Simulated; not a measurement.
# The cost of calculations on Pb2O4

Pb2O4 has 6 atoms, and is taken here as neutral and with spin multiplicity 3, which need not be its ground state. A run at the CCSD(T)/def2-SVP level (108 basis functions) took 68 s, on 4 threads of an Arm Neoverse V2, building on an earlier run. Every run below took under five minutes.

Neighbour distances: Pb–Pb 3.24 Å, Pb–O 2.15 to 2.18 Å, O–O 1.22 Å. No bond of normal length joins Pb2O2 and O2, which come within 2.92 Å. Single points, run with an electronic-structure code. Settings: unrestricted; no search from other starts; core potential; started from an earlier run. Each run used 4 threads of an Arm Neoverse V2.

| Method | Basis | Energy (hartree) | Correlation energy (hartree) | Wall time | Notes |
| --- | --- | --- | --- | --- | --- |
| PBE-D4 | def2-TZVP (224 functions) | −686.51807 | – | 5.5 s |  |
| revPBE-D4 | def2-TZVP (224 functions) | −686.83154 | – | 5.0 s |  |
| r²SCAN-D4 | def2-TZVP (224 functions) | −686.77594 | – | 11 s |  |
| LC-ωPBE | def2-TZVP (224 functions) | −686.57736 | – | 7.0 s |  |
| PBE0-D4 | def2-TZVP (224 functions) | −686.40612 | – | 8.0 s |  |
| MP2 | def2-TZVP (224 functions) | −684.89828 | −1.73572 | 12 s | 12 frozen orbitals |
| CCSD(T) | def2-SVP (108 functions) | −683.72932 | −0.97191 | 68 s | 12 frozen orbitals |

No ratio to PBE-D4/def2-TZVP is drawn for the higher levels, because of different settings or a start from an earlier run.

The CCSD(T)/def2-SVP run was launched with `dft run in.yaml --threads 4 --pin off --events-out ev --progress --plain --max-ram 4787MiB`.

Each time is the wall time of a single run on a host shared with other jobs, which makes it rough. The times of the program are those of a development build of December 2026. The results hold for the settings shown, and need not be converged.
